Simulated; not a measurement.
What PBE and HSE06 cost for Si10PO24

The system is a supercell of composition Si10PO24 with a charge of −3 per cell. A run at the HSE06 level (35 atoms, 1×1×1 shifted k mesh) took 21 s, on 8 threads of an Arm Neoverse V2, building on an earlier run. Every run below took under a minute.

Cell: 35 atoms, edges of 7.454, 7.454 and 10.042 Å, angles of 70.3°, 70.3° and 71.4°, 13.75 Å³ per atom. Single points with forces, run with an electronic-structure code. Settings: a 1×1×1 shifted k mesh; no spin polarisation. Each one ran with 8 threads of an Arm Neoverse V2.

Method  Basis                         Gap (eV)  Largest force (eV/Å)  Wall time  Notes
PBE     PAW (an earlier set), 550 eV  4.12      0.027                 3.6 s
r²SCAN  PAW (an earlier set), 500 eV  4.66      0.836                 5.0 s
HSE06   PAW (an earlier set), 420 eV  5.79      1.204                 21 s       started from an earlier run; also populations and analysis of states

No ratio to PBE is drawn for r²SCAN or HSE06, since the runs differ in settings.

The HSE06 run was launched with:
    dft run input.yaml --threads 8 --pin off --max-ram 19783MiB --backend cpu --events-out ev --progress --plain --runs-dir out

Each time is the wall time of a single run on a host shared with other jobs, which makes it rough. The times of the program are those of a development build of December 2026. Gaps lie between the cell's highest filled and lowest empty level on the k mesh. The 1×1×1 mesh is coarse, and a denser one would cost more. Results belong to these settings; their convergence is not shown here.
